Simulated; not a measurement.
C2HOSe at 4 levels of theory: results, times and hardware

C2HOSe (SMILES O=C=C[Se-]) has 5 atoms, and is taken here with a charge of −1 and with spin multiplicity 1. A run at the CCSD(T)/def2-SVPD level (112 basis functions) needed 24 s, on 2 threads of an Intel Xeon at 2.5 GHz (Skylake/Cascade Lake). Every run below took under a minute.

Neighbour distances: C–Se 1.96 Å, C–O 1.19 Å, C–C 1.31 Å, C–H 1.09 Å. Single points, run with an electronic-structure code. Each run used 2 threads of an Intel Xeon at 2.5 GHz (Skylake/Cascade Lake).

Method   Basis                        Energy (hartree)  Correlation energy (hartree)  HOMO–LUMO gap (eV)  Wall time  Notes
PBE0     def2-TZVPD (180 functions)   −2553.21468       –                             3.45                8.7 s      also forces
MP2      def2-TZVPPD (188 functions)  −2551.89609       −0.81189                      –                   11 s       12 frozen orbitals
CCSD(T)  def2-SVPD (112 functions)    −2551.35006       −0.73343                      –                   24 s       12 frozen orbitals

No ratio to PBE0/def2-TZVPD is drawn for MP2/def2-TZVPPD or CCSD(T)/def2-SVPD, since the runs differ in settings.

Another geometry was used too. Neighbour distances: C–Se 1.93 Å, C–O 1.18 Å, C–C 1.28 Å, C–H 1.07 Å. Single point, computed with an electronic-structure code. Settings: def2-SVPD (112 functions); no search from other starts. r²SCAN-D4 took 2.9 s on 2 threads of an Intel Xeon at 2.5 GHz (Skylake/Cascade Lake). Result: energy −2553.12439 hartree, HOMO–LUMO gap 1.93 eV.

The highest filled level lies above zero in at least one run, where the extra charge is then held only by the finite basis.

The CCSD(T)/def2-SVPD run was launched with:
    dft run input.yaml --threads 2 --pin off --max-ram 4350MiB --events-out events.jsonl --progress --plain --runs-dir runs

Times are wall-clock times, each measured once on a shared host, where other jobs can slow it. The program was a development build of December 2026, and later builds may differ in speed. Unless noted, its times include a search for a lower state from other starts. Results belong to these settings; their convergence is not shown here.
